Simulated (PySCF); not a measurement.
# C5H12OSSi: results and run times by method

C5H12OSSi (SMILES CS[SiH]1CCOCC1) has 20 atoms, and is taken here as neutral and with spin multiplicity 1. An NMR calculation at the PBE0/pcSseg-1 level (210 basis functions) needed 66 s in PySCF, on 1 thread of an Arm Neoverse N1. Every run below took under five minutes.

Neighbour distances include: Si–S 2.15 Å, C–S 1.82 Å, Si–C 1.88 Å, C–O 1.40 Å. NMR calculations, computed with PySCF 2.14.0 (with in-house routines). Settings: pcSseg-1 (210 functions); density fitting. Each one ran with 1 thread of an Arm Neoverse N1.

| Method | Mean C shielding (ppm) | Mean H shielding (ppm) | HOMO–LUMO gap (eV) | Wall time | Notes |
| --- | --- | --- | --- | --- | --- |
| PBE0 | 149.7 | 28.88 | 7.23 | 66 s | also field gradients |
| ωB97X-D | 150.3 | 29.06 | 10.86 | 80 s |  |

No cost ratio is given, since the runs differ in settings.

Each time is the wall time of a single run on a shared host, where other jobs can slow it. The results hold for the settings shown, and need not be converged.
